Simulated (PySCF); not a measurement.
# The cost of calculations on C7H11HgO2

C7H11HgO2 has 21 atoms, and is taken here with a charge of −1 and with spin multiplicity 1. A run at the B3LYP level (213 basis functions) finished in 36 s in PySCF, on 4 threads of an Arm Neoverse V1, building on an earlier run.

Neighbour distances: Hg–O 2.03 Å, C–O 1.38 Å, C–C 1.41 to 1.42 Å, C–H 1.09 to 1.12 Å. No bond of normal length joins C2H6HgO2 and C5H5, which come within 2.97 Å. Single points with forces, computed with PySCF 2.14.0. Settings: Hg def2-SVP with ECP60, C def2-SVP, H def2-SVP, O def2-SVP (213 functions); density fitting; started from an earlier run. Each run used 4 threads of an Arm Neoverse V1.

| Method | Energy (hartree) | HOMO–LUMO gap (eV) | Wall time |
| --- | --- | --- | --- |
| r²SCAN | −576.74955 | 2.02 | 42 s |
| B3LYP | −576.97361 | 3.10 | 36 s |

No cost ratio is given, because of a start from an earlier run. The highest filled level lies above zero in at least one run, where the extra charge is then held only by the finite basis.

The B3LYP run was launched with `OMP_NUM_THREADS=4 python run.py`.

Each time is the wall time of a single run on a host shared with other jobs, which makes it rough. The results hold for the settings shown, and need not be converged.
